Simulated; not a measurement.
What PBEsol and HSE06 cost for InC62

The system is a supercell of composition InC62. A run at the HSE06 level (63 atoms, 1×1×1 shifted k mesh) needed 5.6 min, on 7 threads of an Arm Neoverse V2.

Cell: 63 atoms, edges of 7.108 Å, angles of 90°, 5.70 Å³ per atom. Single points with forces, populations and analysis of states, computed with an electronic-structure code. Settings: plane waves to 420 eV with PAW; a 1×1×1 shifted k mesh; spin-polarised; symmetry off.

Method  Largest force (eV/Å)  Wall time  Hardware
HSE06   0.300                 5.6 min    7 threads, Arm Neoverse V2
HSE06   0.300                 37 s       1 × NVIDIA GB300 + 8 threads, Arm Neoverse V2

No ratio is drawn from the two times, since the runs differ in hardware and settings. At one k point in this cell, the results of HSE06 (CPU) and HSE06 (GPU) may be off.

Starting cell: 63 atoms, edges of 7.108 Å, angles of 90°, 5.70 Å³ per atom. Its atoms' positions may differ from those above. Relaxation of the atoms, run with an electronic-structure code. Further output: populations and fields on a grid. Settings: plane waves to 420 eV with PAW; a 1×1×1 shifted k mesh; spin-polarised; symmetry off. PBEsol took 22 s on one NVIDIA H100 GPU and 4 threads of an AMD EPYC 7R13 (Zen 3). Result: no gap, net moment 1.00 μB.

The HSE06 (CPU) run was launched with:
    dft run in.yaml --threads 7 --pin off --max-ram 13300MiB --runs-dir r --events-out ev --progress --plain

Times are wall-clock times, each measured once on a shared host, where other jobs can slow it. Other jobs may have used the GPU too. The times of the program are those of a development build of December 2026. With spin, its times can include a search for a lower state. The 1×1×1 mesh is coarse, and a denser one would cost more. The results hold for the settings shown, and need not be converged.
